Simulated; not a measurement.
# Nb3Te5: results and run times by method

Nb3Te5 has 8 atoms, and is taken here as neutral and with spin multiplicity 4, which need not be its ground state. A run at the MP2/def2-SVP level (223 basis functions) took 72 s, on 4 threads of an Intel Xeon at 2.5 GHz, building on an earlier run.

Neighbour distances: Te–Te 2.81 Å, Nb–Te 2.69 to 3.27 Å, Nb–Nb 2.56 to 2.80 Å. Single points, computed with an electronic-structure code. Settings: def2-SVP (223 functions); unrestricted; no search from other starts; core potential; started from an earlier run. Each one ran with 4 threads of an Intel Xeon at 2.5 GHz.
- PBE-D4: 23 s; energy −1511.38377 hartree
- r²SCAN-D4: 73 s; energy −1511.92402 hartree
- PBE0-D4: 70 s; energy −1511.32451 hartree
- MP2 (20 frozen orbitals): 72 s; energy −1505.78116 hartree, correlation energy −1.53170 hartree

No ratio to PBE-D4 is drawn for r²SCAN-D4, PBE0-D4 or MP2, because of a start from an earlier run. ⟨S²⟩ of the unrestricted determinant reaches 5.89, against 3.75 for a pure spin state.

The MP2 run was launched with `dft run in.yaml --threads 4 --pin off --events-out ev --progress --plain --max-ram 6963MiB`.

Each time is the wall time of a single run on a host shared with other jobs, which makes it rough. The program was a development build of December 2026, and later builds may differ in speed. The results hold for the settings shown, and need not be converged.
